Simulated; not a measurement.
# CdF2: results and run times by method

The system is a crystal of composition CdF2. A relaxation of cell and atoms at the r²SCAN level (12 atoms, 4×6×4 k mesh) finished in 4.9 min, on 1 thread of an Arm Neoverse V1. Every run below took under ten minutes.

Starting cell: 12 atoms, space group Pnma, edges of 5.845, 3.560 and 6.950 Å, angles of 90°, 12.05 Å³ per atom. Relaxations of cell and atoms, computed with an electronic-structure code. Settings: a 4×6×4 k mesh; no spin polarisation.

| Method | Basis | Relaxed volume (Å³/atom) | Gap (eV) | Wall time | Hardware |
| --- | --- | --- | --- | --- | --- |
| PBE | PAW, 420 eV | 12.91 | 2.81 | 2.9 min | 1 thread, Arm Neoverse V2 |
| PBEsol | PAW, 420 eV | 12.02 | 2.85 | 39 s | 4 threads, Arm Neoverse V2 |
| r²SCAN | PAW, 500 eV | 11.98 | 3.77 | 4.9 min | 1 thread, Arm Neoverse V1 |

No ratio to PBE is drawn for r²SCAN, since the runs differ in hardware and settings.

The r²SCAN run was launched with `dft run input.yaml --threads 1 --pin off --max-ram 3072MiB --backend cpu --events-out ev --progress --plain --runs-dir out`.

Times are wall-clock times, each measured once on a shared host, where other jobs can slow it. The times of the program are those of a development build of December 2026. Gaps are read on the k mesh, which can miss the band edges. Results belong to these settings; their convergence is not shown here.
